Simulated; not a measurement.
# How long does PBE0 take for NbSeF3?

NbSeF3 has 5 atoms, and is taken here as neutral and with spin multiplicity 3, which need not be its ground state. A run at the PBE0-D4/def2-TZVP level (181 basis functions) finished in 17 s, on 4 threads of an Arm Neoverse V2. Every run below took under a minute.

Neighbour distances: Nb–Se 2.28 Å, Nb–F 1.85 Å. Single points, computed with an electronic-structure code. Settings: def2-TZVP (181 functions); unrestricted; no search from other starts; core potential. Hardware for each run: 4 threads of an Arm Neoverse V2.

| Method | Energy (hartree) | Wall time | Notes |
| --- | --- | --- | --- |
| PBE-D4 | −2757.75678 | 8.0 s | started from an earlier run |
| r²SCAN-D4 | −2758.26981 | 22 s | started from an earlier run |
| PBE0-D4 | −2757.78477 | 17 s |  |

No ratio to PBE-D4 is drawn for r²SCAN-D4 or PBE0-D4, because of different settings or a start from an earlier run.

The PBE0-D4 run was launched with `dft run in.yaml --threads 4 --pin off --events-out ev --progress --plain --max-ram 3916MiB`.

Each time is the wall time of a single run on a host shared with other jobs, which makes it rough. The times of the program are those of a development build of December 2026. Results belong to these settings; their convergence is not shown here.
